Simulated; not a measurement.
Zn16AlO16: results and run times by method

The system is a supercell of composition Zn16AlO16. A run at the HSE06 level (33 atoms, 1×1×1 shifted k mesh) needed 59 s, on 8 threads of an Intel Xeon 6975P-C (Granite Rapids), building on an earlier run. Every run below took under a minute.

Cell: 33 atoms, edges of 6.560, 6.560 and 10.588 Å, angles of 90°, 90° and 120°, 11.96 Å³ per atom. Single points with forces, run with an electronic-structure code. Settings: a 1×1×1 shifted k mesh; spin-polarised; total moment held. Each run used 8 threads of an Intel Xeon 6975P-C (Granite Rapids).

Method  Basis                         Gap (eV)  Largest force (eV/Å)  Net moment (μB)  Wall time  Notes
LDA     PAW (an earlier set), 420 eV  0.19      0.290                 1.00             3.4 s
PBE     PAW (an earlier set), 550 eV  0.29      0.024                 1.00             4.9 s
r²SCAN  PAW (an earlier set), 500 eV  0.50      0.370                 1.00             6.8 s
HSE06   PAW (an earlier set), 420 eV  1.07      0.517                 1.00             59 s       started from an earlier run; also populations, field gradients and analysis of states

No ratio to PBE is drawn for r²SCAN or HSE06, since the runs differ in settings. From LDA to HSE06 the gap goes from 0.19 to 1.07 eV. At one k point in this cell, the results of HSE06 may be off.

The HSE06 run was launched with:
    dft run input.yaml --threads 8 --pin off --max-ram 18841MiB --backend cpu --events-out ev --progress --plain --runs-dir out

Each time is the wall time of a single run on a host shared with other jobs, which makes it rough. The times of the program are those of a development build of December 2026. With spin, its times can include a search for a lower state. Gaps lie between the cell's highest filled and lowest empty level on the k mesh. The 1×1×1 mesh is coarse, and a denser one would cost more. The results hold for the settings shown, and need not be converged.
